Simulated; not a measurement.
# How long does PBE0 take for Zr2NHF6?

Zr2NHF6 has 10 atoms, and is taken here with a charge of +1 and with spin multiplicity 2. A run at the PBE0-D4/def2-TZVP level (303 basis functions) took 19 s, on 4 threads of an Arm Neoverse V2. Every run below took under a minute.

Neighbour distances: Zr–Zr 3.32 Å, Zr–F 1.91 to 2.42 Å, Zr–N 1.98 to 2.12 Å, N–H 1.03 Å. Single points, run with an electronic-structure code. Settings: def2-TZVP (303 functions); unrestricted; no search from other starts; core potential. Hardware for each run: 4 threads of an Arm Neoverse V2.

| Method | Energy (hartree) | Wall time | Notes |
| --- | --- | --- | --- |
| PBE-D4 | −748.46112 | 9.5 s | started from an earlier run |
| LC-ωPBE | −748.69894 | 23 s | started from an earlier run |
| PBE0-D4 | −748.37625 | 19 s |  |

No ratio to PBE-D4 is drawn for LC-ωPBE or PBE0-D4, because of different settings or a start from an earlier run.

The PBE0-D4 run was launched with `dft run in.yaml --threads 4 --pin off --events-out ev --progress --plain --max-ram 4787MiB`.

Times are wall-clock times, each measured once on a shared host, where other jobs can slow it. The program was a development build of December 2026, and later builds may differ in speed. Results belong to these settings; their convergence is not shown here.
